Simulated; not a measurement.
How long does r²SCAN take for NaI?

The system is a crystal of composition NaI. A relaxation of cell and atoms at the r²SCAN level (6 atoms, 6×6×6 k mesh) needed 1.7 min, on 1 thread of a virtual AMD Turin (Zen 5).

Starting cell: 6 atoms, space group P6/mmm, edges of 6.542, 6.542 and 5.278 Å, angles of 90°, 90° and 120°, 32.61 Å³ per atom. Relaxations of cell and atoms, computed with an electronic-structure code. Settings: a 6×6×6 k mesh; no spin polarisation.

Method  Basis        Relaxed volume (Å³/atom)  Gap (eV)  Wall time  Hardware
PBE     PAW, 420 eV  37.24                     1.85      3.9 min    1 thread, Intel Xeon Platinum 8259CL (Cascade Lake)
r²SCAN  PAW, 500 eV  35.97                     2.66      1.7 min    1 thread, virtual AMD Turin (Zen 5)

No ratio is drawn from the two times, since the runs differ in hardware and settings.

The r²SCAN run was launched with:
    dft run input.yaml --threads 1 --pin off --max-ram 3072MiB --backend cpu --events-out ev --progress --plain --runs-dir out

Times are wall-clock times, each measured once on a host shared with other jobs, which makes it rough. The times of the program are those of a development build of December 2026. Gaps are read on the k mesh, which can miss the band edges. The results hold for the settings shown, and need not be converged.
